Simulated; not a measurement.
# How long does CCSD(T) take for BSi2H7O?

BSi2H7O (SMILES BO[SiH2][SiH3]) has 11 atoms, and is taken here as neutral and with spin multiplicity 1. A run at the CCSD(T)/def2-SVP level (99 basis functions) took 7.5 s, on 2 threads of an Arm Neoverse N1. Every run below took under a minute.

Neighbour distances include: Si–Si 2.34 Å, Si–O 1.66 Å, B–O 1.35 Å, Si–H 1.49 Å. Single points, computed with an electronic-structure code. Each run used 2 threads of an Arm Neoverse N1.

| Method | Basis | Energy (hartree) | Correlation energy (hartree) | HOMO–LUMO gap (eV) | Dipole (D) | Wall time | Notes |
| --- | --- | --- | --- | --- | --- | --- | --- |
| BLYP-D4 | def2-TZVPP (244 functions) | −683.35812 | – | 5.38 | – | 6.0 s |  |
| revPBE-D4 | def2-TZVPP (244 functions) | −683.24579 | – | 5.38 | – | 5.5 s |  |
| B97M-V | def2-TZVPP (244 functions) | −683.22455 | – | 6.00 | – | 28 s |  |
| r²SCAN-D4 | def2-TZVPP (244 functions) | −683.27303 | – | 6.03 | 0.99 | 14 s | also forces |
| HSE06-D4 | def2-TZVPP (244 functions) | −683.00090 | – | 6.84 | – | 9.0 s |  |
| PBE0-D4 | def2-TZVPP (244 functions) | −683.02062 | – | 7.62 | – | 7.5 s |  |
| r²SCAN0-D4 | def2-TZVPP (244 functions) | −683.25607 | – | 8.01 | – | 14 s |  |
| PBE-QIDH | def2-TZVPP (244 functions) | −682.83219 | – | – | – | 15 s | 12 frozen orbitals |
| MP2 | def2-TZVPP (244 functions) | −682.21083 | −0.58691 | – | – | 8.5 s | 12 frozen orbitals |
| RPA@PBE | def2-TZVPP (244 functions) | −682.63275 | −1.06671 | – | – | 13 s | 12 frozen orbitals |
| CCSD(T) | def2-SVP (99 functions) | −681.83129 | −0.54093 | – | – | 7.5 s | 12 frozen orbitals |

On like hardware and at like settings, PBE-QIDH/def2-TZVPP took about 2.4 times as long as BLYP-D4/def2-TZVPP, MP2/def2-TZVPP about 1.4 times and RPA@PBE/def2-TZVPP about 2.2 times. No ratio to BLYP-D4/def2-TZVPP is drawn for r²SCAN-D4/def2-TZVPP or CCSD(T)/def2-SVP, since the runs differ in settings.

The CCSD(T)/def2-SVP run was launched with `dft run in.yaml --threads 2 --pin off --events-out ev --progress --plain --max-ram 4352MiB`.

Times are wall-clock times, each measured once on a host shared with other jobs, which makes it rough. The program was a development build of December 2026, and later builds may differ in speed. Unless noted, its times include a search for a lower state from other starts. The results hold for the settings shown, and need not be converged.
